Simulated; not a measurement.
What PBE and CCSD(T) cost for CHBMgSe

CHBMgSe has 5 atoms, and is taken here as neutral and with spin multiplicity 1. A run at the CCSD(T)/def2-TZVPP level (156 basis functions) took 57 s, on 2 threads of an Arm Neoverse V2. Every run below took under a minute.

Neighbour distances include: C–Se 1.88 Å, B–Se 1.94 Å, Mg–B 2.23 Å, B–C 1.53 Å. Single points, computed with an electronic-structure code. Settings: def2-TZVPP (156 functions). Each one ran with 2 threads of an Arm Neoverse V2.

Method     Energy (hartree)  Correlation energy (hartree)  HOMO–LUMO gap (eV)  Wall time  Notes
PBE-D4     −2664.50044       –                             –                   2.7 s
r²SCAN-D4  −2664.98903       –                             –                   6.0 s
B3LYP-D4   −2665.13524       –                             –                   3.0 s
PBE0-D4    −2664.59647       –                             2.98                2.8 s
ωB97M-V    −2664.89901       –                             –                   11 s
CCSD(T)    −2663.22452       −0.75674                      –                   57 s       12 frozen orbitals

With matching settings and hardware, r²SCAN-D4 took about 2.3 times as long as PBE-D4, ωB97M-V about 4.0 times and CCSD(T) about 21 times.

The CCSD(T) run was launched with:
    dft run in.yaml --threads 2 --pin off --events-out ev --progress --plain --max-ram 4352MiB

Times are wall-clock times, each measured once on a host shared with other jobs, which makes it rough. The times of the program are those of a development build of December 2026. Unless noted, its times include a search for a lower state from other starts. The results hold for the settings shown, and need not be converged.
